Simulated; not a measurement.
# What r²SCAN and CCSD(T) cost for C2HGeSi

C2HGeSi (SMILES [CH]1=[C]2[Si]=[Ge]12) has 5 atoms, and is taken here as neutral and with spin multiplicity 2. A run at the CCSD(T)/def2-SVP level (83 basis functions) finished in 9.6 s, on 1 thread of an Intel Xeon 6975P-C (Granite Rapids). Every run below took under a minute.

Neighbour distances include: Ge–Si 2.58 Å, Ge–C 2.04 to 2.08 Å, Si–C 1.81 Å, C–C 1.32 Å. Single points, computed with an electronic-structure code. Settings: unrestricted. Hardware for each run: 1 thread of an Intel Xeon 6975P-C (Granite Rapids).

| Method | Basis | Energy (hartree) | Correlation energy (hartree) | Dipole (D) | Wall time | Notes |
| --- | --- | --- | --- | --- | --- | --- |
| PBE0 | def2-TZVPD (180 functions) | −2442.76003 | – | 2.09 | 9.9 s | also forces |
| MP2 | def2-TZVPP (166 functions) | −2441.16029 | −0.61809 | – | 18 s | 16 frozen orbitals |
| CCSD(T) | def2-SVP (83 functions) | −2440.66563 | −0.57740 | – | 9.6 s | 16 frozen orbitals |

No ratio to PBE0/def2-TZVPD is drawn for MP2/def2-TZVPP or CCSD(T)/def2-SVP, since the runs differ in settings.

Another geometry was used too. Neighbour distances include: Ge–Si 2.80 Å, Ge–C 1.89 to 2.25 Å, Si–C 1.78 Å, C–C 1.35 Å. Single point, computed with an electronic-structure code. Settings: def2-SVP (83 functions); unrestricted; no search from other starts. r²SCAN-D4 took 2.6 s on 1 thread of an Intel Xeon 6975P-C (Granite Rapids). Result: energy −2442.70428 hartree.

The CCSD(T)/def2-SVP run was launched with `dft run input.yaml --threads 1 --pin off --max-ram 2610MiB --events-out events.jsonl --progress --plain --runs-dir runs`.

Each time is the wall time of a single run on a host shared with other jobs, which makes it rough. The times of the program are those of a development build of December 2026. Unless noted, its times include a search for a lower state from other starts. Results belong to these settings; their convergence is not shown here.
